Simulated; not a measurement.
# How long does CAM-B3LYP take for CH5ClO2Sn?

CH5ClO2Sn (SMILES [CH3][Sn]([OH])([OH])[Cl]) has 10 atoms, and is taken here as neutral and with spin multiplicity 3, which need not be its ground state. A run at the CAM-B3LYP-D3(BJ)-ATM/def2-SVP level (111 basis functions) needed 7.5 s, on 4 threads of an Intel Xeon 6975P-C (Granite Rapids).

Neighbour distances include: Sn–Cl 2.33 Å, Sn–O 1.95 Å, Sn–C 2.11 Å, O–H 0.96 Å. Single point, computed with an electronic-structure code. Settings: def2-TZVPP (255 functions); unrestricted; core potential. HF took 47 s on 4 threads of an Intel Xeon 6975P-C (Granite Rapids). Result: energy −863.33786 hartree.

Another geometry was used too. Neighbour distances include: Sn–Cl 2.15 Å, Sn–O 1.79 to 1.80 Å, Sn–C 1.94 Å, O–H 0.88 Å. The geometry need not be a minimum. Single point with forces, run with an electronic-structure code. Settings: def2-SVP (111 functions); unrestricted; core potential. CAM-B3LYP-D3(BJ)-ATM took 7.5 s on 4 threads of an Intel Xeon 6975P-C (Granite Rapids). Result: energy −865.38204 hartree, dipole 1.59 D.

The CAM-B3LYP-D3(BJ)-ATM/def2-SVP run was launched with `dft run in.yaml --threads 4 --pin off --events-out ev --progress --plain --max-ram 10444MiB`.

Each time is the wall time of a single run on a host shared with other jobs, which makes it rough. The program was a development build of December 2026, and later builds may differ in speed. Unless noted, its times include a search for a lower state from other starts. The results hold for the settings shown, and need not be converged.
